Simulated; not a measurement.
# What PBE and HSE06 cost for La36O53

The system is a supercell of composition La36O53 with a charge of +1 per cell. A run at the HSE06 level (89 atoms, 1×1×1 k mesh) took 2.1 min, on one NVIDIA H100 GPU and 4 threads of an AMD EPYC 7R13 (Zen 3), building on an earlier run. Every run below took under five minutes.

Cell: 89 atoms, edges of 11.821, 11.821 and 12.375 Å, angles of 90°, 90° and 120°, 16.83 Å³ per atom. Single points with forces, computed with an electronic-structure code. Settings: spin-polarised; total moment held. Each one ran with one NVIDIA H100 GPU and 4 threads of an AMD EPYC 7R13 (Zen 3).

| Method | Basis | k mesh | Gap (eV) | Largest force (eV/Å) | Net moment (μB) | Wall time | Notes |
| --- | --- | --- | --- | --- | --- | --- | --- |
| PBE | PAW, 420 eV | 2×2×2 shifted | 1.08 | 0.035 | 1.00 | 57 s | started from an earlier run; also populations, field gradients and analysis of states |
| r²SCAN | PAW, 500 eV | 1×1×1 | 1.32 | 0.035 | 1.00 | 27 s |  |
| HSE06 | PAW, 420 eV | 1×1×1 | 1.78 | 0.212 | 1.00 | 2.1 min | started from an earlier run; also populations, field gradients and analysis of states |

No ratio to PBE is drawn for r²SCAN or HSE06, since the runs differ in settings.

Times are wall-clock times, each measured once on a shared host, where other jobs can slow it. Other jobs may have used the GPU too. The times of the program are those of a development build of December 2026. With spin, its times can include a search for a lower state. Gaps lie between the cell's highest filled and lowest empty level on the k mesh. The results hold for the settings shown, and need not be converged.
